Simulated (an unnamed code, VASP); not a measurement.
# The cost of calculations on Al2Te3

The system is a crystal of composition Al2Te3. A relaxation of cell and atoms at the r²SCAN+rVV10 level (10 atoms, 6×6×4 k mesh) needed 4.0 min in the unnamed code, on 4 threads of an Arm Neoverse V2.

Starting cell: 10 atoms, space group C2/m, edges of 8.991, 8.991 and 8.035 Å, angles of 102.6°, 102.6° and 26.7°, 28.40 Å³ per atom. Relaxation of cell and atoms, computed with the unnamed code. Settings: plane waves to 500 eV with PAW; a 6×6×4 k mesh; no spin polarisation. r²SCAN+rVV10 took 4.0 min on 4 threads of an Arm Neoverse V2. Result: relaxed volume 28.79 Å³/atom, gap 0.43 eV.

The cell is the same as at the start above. Single point with forces and stress, run with VASP 6.6.1. Settings: plane waves to 500 eV with PAW (Al, Te); a 6×6×4 k mesh; no spin polarisation; PBEsol. Result: gap 0.07 eV, pressure 0.1 GPa, largest force 0.026 eV/Å.

The r²SCAN+rVV10 run was launched with `dft run input.yaml --threads 4 --pin off --max-ram 4608MiB --backend cpu --events-out ev --progress --plain --runs-dir out`.

Each time is the wall time of a single run on a shared host, where other jobs can slow it. The times of the unnamed code are those of a development build of December 2026. Gaps are read on the k mesh, which can miss the band edges. The results hold for the settings shown, and need not be converged.
